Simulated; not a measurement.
# Timings for C2H9B2N: HF and r²SCAN

C2H9B2N (SMILES BNCBC) has 14 atoms, and is taken here as neutral and with spin multiplicity 1. A run at the r²SCAN-D4/def2-SVP level (115 basis functions) took 1.4 s, on 2 threads of an Intel Xeon Platinum 8375C (Ice Lake). Every run below took under ten seconds.

Neighbour distances include: C–N 1.46 Å, B–N 1.37 Å, B–C 1.57 to 1.58 Å, N–H 1.01 Å. Single points, run with an electronic-structure code. Hardware for each run: 2 threads of an Intel Xeon Platinum 8375C (Ice Lake).

| Method | Basis | Energy (hartree) | Wall time | Notes |
| --- | --- | --- | --- | --- |
| r²SCAN-D4 | def2-SVP (115 functions) | −185.83417 | 1.4 s | no search from other starts |
| HF | STO-3G (34 functions) | −182.57972 | 0.16 s |  |

No cost ratio is given, since the runs differ in settings.

The r²SCAN-D4/def2-SVP run was launched with `dft run input.yaml --threads 2 --pin off --max-ram 4350MiB --events-out events.jsonl --progress --plain --runs-dir runs`.

Each time is the wall time of a single run on a shared host, where other jobs can slow it. The times of the program are those of a development build of December 2026. Unless noted, its times include a search for a lower state from other starts. Results belong to these settings; their convergence is not shown here.
